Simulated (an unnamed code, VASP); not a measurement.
LiPdCl3: PBEsol and r²SCAN

The system is a crystal of composition LiPdCl3. A relaxation of cell and atoms at the r²SCAN+rVV10 level (10 atoms, 4×4×4 k mesh) finished in 31 s in the unnamed code, on 4 threads of an Arm Neoverse V1.

Starting cell: 10 atoms, space group Pm-3m, edges of 6.806 Å, angles of 60°, 22.29 Å³ per atom. Relaxation of cell and atoms, computed with the unnamed code. Settings: plane waves to 500 eV with PAW; a 4×4×4 k mesh; no spin polarisation. r²SCAN+rVV10 took 31 s on 4 threads of an Arm Neoverse V1. Result: relaxed volume 22.79 Å³/atom, no gap.

The cell is the same as at the start above. Single point, run with VASP 6.6.1. Settings: plane waves to 750 eV with PAW (Cl, Li_sv, Pd); a 4×4×4 k mesh; no spin polarisation; PBEsol. Result: no gap, pressure 0.0 GPa.

The r²SCAN+rVV10 run was launched with:
    dft run input.yaml --threads 4 --pin off --max-ram 4608MiB --backend cpu --events-out ev --progress --plain --runs-dir out

Each time is the wall time of a single run on a shared host, where other jobs can slow it. The unnamed code was a development build of December 2026, and later builds may differ in speed. Results belong to these settings; their convergence is not shown here.
